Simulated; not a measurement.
# CH3FOSeSi: results and run times by method

CH3FOSeSi (SMILES OC1(F)[SiH2][Se]1) has 8 atoms, and is taken here as neutral and with spin multiplicity 1. A run at the CCSD(T)/def2-TZVPP level (225 basis functions) took 38 s, on 4 threads of an Intel Xeon 6975P-C (Granite Rapids).

Neighbour distances include: Si–Se 2.24 Å, C–Se 2.07 Å, Si–C 1.86 Å, C–F 1.36 Å. Single points, run with an electronic-structure code. Each one ran with 4 threads of an Intel Xeon 6975P-C (Granite Rapids).

| Method | Basis | Energy (hartree) | Correlation energy (hartree) | HOMO–LUMO gap (eV) | Dipole (D) | Wall time | Notes |
| --- | --- | --- | --- | --- | --- | --- | --- |
| PBE-D4 | def2-TZVPP (225 functions) | −2905.39687 | – | 4.10 | 0.82 | 1.4 s | also forces |
| r²SCAN-D4 | def2-TZVPP (225 functions) | −2905.98210 | – | 4.60 | 0.93 | 2.1 s | also forces |
| PBE0-D4 | def2-TZVPP (225 functions) | −2905.49614 | – | 6.07 | – | 1.7 s |  |
| ωB97M-V | def2-TZVPP (225 functions) | −2905.89773 | – | 9.98 | 0.95 | 5.5 s | also forces |
| ωB97X-V | def2-TZVPP (225 functions) | −2905.77360 | – | 10.35 | – | 3.9 s |  |
| B2PLYP | def2-TZVPP (225 functions) | −2905.47785 | – | – | – | 3.1 s | 17 frozen orbitals |
| MP2 | def2-QZVPP (420 functions) | −2904.24024 | −1.40486 | – | – | 12 s | 17 frozen orbitals |
| CCSD(T) | def2-TZVPP (225 functions) | −2903.86851 | −1.09860 | – | – | 38 s | 17 frozen orbitals |

At the same numerical settings on the same kind of machine, r²SCAN-D4/def2-TZVPP took about 1.6 times as long as PBE-D4/def2-TZVPP, and ωB97M-V/def2-TZVPP about 4.1 times. No ratio to PBE-D4/def2-TZVPP is drawn for the other higher levels, since the runs differ in settings.

The CCSD(T)/def2-TZVPP run was launched with `dft run in.yaml --threads 4 --pin off --events-out ev --progress --plain --max-ram 10444MiB`.

Times are wall-clock times, each measured once on a shared host, where other jobs can slow it. The times of the program are those of a development build of December 2026. Unless noted, its times include a search for a lower state from other starts. The results hold for the settings shown, and need not be converged.
